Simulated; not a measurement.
# The cost of calculations on C6H5BO

C6H5BO (SMILES C#CC1=CC(O)=CB1) has 13 atoms, and is taken here as neutral and with spin multiplicity 1. A run at the r²SCAN-D4/def2-SVP level (137 basis functions) finished in 4.8 s, on 2 threads of an Intel Xeon at 2.5 GHz (Skylake/Cascade Lake). Every run below took under ten seconds.

Neighbour distances include: C–O 1.34 Å, C–C 1.20 to 1.48 Å, B–C 1.53 to 1.62 Å, O–H 0.97 Å. Single points, computed with an electronic-structure code. Hardware for each run: 2 threads of an Intel Xeon at 2.5 GHz (Skylake/Cascade Lake).

| Method | Basis | Energy (hartree) | HOMO–LUMO gap (eV) | Wall time | Notes |
| --- | --- | --- | --- | --- | --- |
| r²SCAN-D4 | def2-SVP (137 functions) | −331.16012 | 1.68 | 4.8 s | no search from other starts |
| HF | STO-3G (45 functions) | −325.39374 | – | 0.84 s |  |

No cost ratio is given, since the runs differ in settings.

The r²SCAN-D4/def2-SVP run was launched with `dft run input.yaml --threads 2 --pin off --max-ram 5220MiB --events-out events.jsonl --progress --plain --runs-dir runs`.

Each time is the wall time of a single run on a host shared with other jobs, which makes it rough. The times of the program are those of a development build of December 2026. Unless noted, its times include a search for a lower state from other starts. The results hold for the settings shown, and need not be converged.
